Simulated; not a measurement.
# Timings for B2NH4: PBE, CCSD(T) and more

B2NH4 has 7 atoms, and is taken here with a charge of −1 and with spin multiplicity 1. A run at the CCSD(T)/def2-TZVPPD level (179 basis functions) needed 18 s, on 2 threads of an Arm Neoverse V2.

Neighbour distances: B–N 1.24 to 1.52 Å, B–H 1.18 to 1.24 Å. Single points, computed with an electronic-structure code. Settings: def2-TZVPPD (179 functions). Hardware for each run: 2 threads of an Arm Neoverse V2.
- PBE-D4: 1.4 s; energy −106.78912 hartree
- r²SCAN-D4: 2.4 s; energy −106.87249 hartree
- B3LYP-D4: 1.6 s; energy −106.96852 hartree
- PBE0-D4: 1.6 s; energy −106.79975 hartree, HOMO–LUMO gap 5.08 eV
- ωB97M-V: 5.5 s; energy −106.88633 hartree
- CCSD(T) (3 frozen orbitals): 18 s; energy −106.69380 hartree, correlation energy −0.49854 hartree

With matching settings and hardware, r²SCAN-D4 took about 1.7 times as long as PBE-D4, ωB97M-V about 3.9 times and CCSD(T) about 13 times.

The CCSD(T) run was launched with `dft run in.yaml --threads 2 --pin off --events-out ev --progress --plain --max-ram 4352MiB`.

Each time is the wall time of a single run on a shared host, where other jobs can slow it. The program was a development build of December 2026, and later builds may differ in speed. Unless noted, its times include a search for a lower state from other starts. The results hold for the settings shown, and need not be converged.
